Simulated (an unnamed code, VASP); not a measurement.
# How long does r²SCAN take for AgCu2F3?

The system is a crystal of composition AgCu2F3. A relaxation of cell and atoms at the r²SCAN+rVV10 level (6 atoms, 6×6×6 k mesh) took 73 min in VASP, with 1 MPI rank on an AMD EPYC (Zen 5).

Starting cell: 6 atoms, space group R-3m, edges of 4.822 Å, angles of 64.2°, 14.44 Å³ per atom. Relaxation of cell and atoms, computed with VASP 6.6.1. Settings: plane waves to 660 eV with PAW (Ag, Cu, F); a 6×6×6 k mesh; no spin polarisation. r²SCAN+rVV10 took 73 min with 1 MPI rank on an AMD EPYC (Zen 5). Result: relaxed volume 14.33 Å³/atom, no gap.

The time of r²SCAN+rVV10 includes a first relaxation with PBE, which took 14 min.

Starting cell: 6 atoms, space group R-3m, edges of 5.010 Å, angles of 64.5°, 16.27 Å³ per atom. Relaxation of cell and atoms, computed with the unnamed code. Further output: fields on a grid. Settings: plane waves to 420 eV with PAW; a 6×6×6 k mesh; no spin polarisation; PBEsol. Result: relaxed volume 14.44 Å³/atom, no gap.

Each step of the r²SCAN+rVV10 run was launched with `mpirun -np 1 vasp_std > vasp.out`.

Times are wall-clock times, each measured once on a host shared with other jobs, which makes it rough. The unnamed code was a development build of December 2026. Results belong to these settings; their convergence is not shown here.
